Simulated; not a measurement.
# How long does PBE0-DH take for InGaBGeSiP2H11?

InGaBGeSiP2H11 has 18 atoms, and is taken here with a charge of +1 and with spin multiplicity 2. A run at the PBE0-DH/def2-mTZVP level (226 basis functions) finished in 86 s, on 4 threads of an AMD EPYC 7R13 (Zen 3). Every run below took under five minutes.

Neighbour distances include: In–Ga 2.60 Å, Ga–Ge 2.47 Å, Ge–P 2.33 Å, Ga–B 2.05 Å. Single point with forces, run with an electronic-structure code. Settings: def2-SVP (213 functions); restricted open-shell; scalar-relativistic; core potential. ωB97X took 55 s on 4 threads of an AMD EPYC 7R13 (Zen 3). Result: energy −5228.79014 hartree.

Another geometry was used too. Neighbour distances include: In–Ga 2.59 Å, Ga–Ge 2.48 Å, Ge–P 2.21 Å, Ga–B 1.93 Å. The geometry need not be a minimum. Single point, computed with an electronic-structure code. Settings: def2-mTZVP (226 functions); unrestricted; core potential. PBE0-DH (38 frozen orbitals) took 86 s on 4 threads of an AMD EPYC 7R13 (Zen 3). Result: energy −5193.88837 hartree.

The PBE0-DH/def2-mTZVP run was launched with `dft run in.yaml --threads 4 --pin off --events-out ev --progress --plain --max-ram 66560MiB --backend cpu`.

Times are wall-clock times, each measured once on a shared host, where other jobs can slow it. The program was a development build of December 2026, and later builds may differ in speed. Unless noted, its times include a search for a lower state from other starts. The results hold for the settings shown, and need not be converged.
